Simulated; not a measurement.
# What PBE0 and CCSD(T) cost for LiAlGeSiH2

LiAlGeSiH2 has 6 atoms, and is taken here as neutral and with spin multiplicity 1. A run at the CCSD(T)/def2-TZVP level (148 basis functions) finished in 26 s, on 2 threads of an Arm Neoverse V1. Every run below took under a minute.

Neighbour distances include: Ge–Si 2.22 Å, Li–Ge 3.02 Å, Al–Si 2.36 Å, Li–Si 2.61 Å. Single points, computed with an electronic-structure code. Each one ran with 2 threads of an Arm Neoverse V1.
- PBE0 (def2-TZVPD, 175 functions; also forces): 6.9 s; energy −2617.13738 hartree, HOMO–LUMO gap 2.87 eV, dipole 4.56 D
- CCSD(T) (def2-TZVP, 148 functions; 19 frozen orbitals): 26 s; energy −2615.34115 hartree, correlation energy −0.52560 hartree

No ratio is drawn from the two times, since the runs differ in settings.

The CCSD(T)/def2-TZVP run was launched with `dft run input.yaml --threads 2 --pin off --max-ram 4350MiB --events-out events.jsonl --progress --plain --runs-dir runs`.

Times are wall-clock times, each measured once on a shared host, where other jobs can slow it. The program was a development build of December 2026, and later builds may differ in speed. Unless noted, its times include a search for a lower state from other starts. Results belong to these settings; their convergence is not shown here.
